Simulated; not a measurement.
# Sr2WCdO6: results and run times by method

The system is a crystal of composition Sr2WCdO6. A run at the r²SCAN level (20 atoms, 4×3×4 k mesh) finished in 3.3 min, on 1 thread of an Arm Neoverse V1. Every run below took under five minutes.

Cell: 20 atoms, space group Pmm2, edges of 5.894, 8.349 and 5.953 Å, angles of 90°, 14.65 Å³ per atom. Single points with forces, stress, populations and field gradients, computed with an electronic-structure code. Settings: a 4×3×4 k mesh; no spin polarisation. Hardware for each run: 1 thread of an Arm Neoverse V1.

| Method | Basis | Gap (eV) | Pressure (GPa) | Largest force (eV/Å) | Wall time |
| --- | --- | --- | --- | --- | --- |
| PBE | PAW, 420 eV | 2.88 | −3.3 | 0.673 | 95 s |
| r²SCAN | PAW, 500 eV | 3.21 | −7.5 | 0.930 | 3.3 min |

No cost ratio is given, since the runs differ in settings. The forces show that the atoms are well away from equilibrium.

The r²SCAN run was launched with `dft run input.yaml --threads 1 --pin off --max-ram 2560MiB --backend cpu --events-out ev --progress --plain --runs-dir out`.

Times are wall-clock times, each measured once on a shared host, where other jobs can slow it. The times of the program are those of a development build of December 2026. Gaps are read on the k mesh, which can miss the band edges. The results hold for the settings shown, and need not be converged.
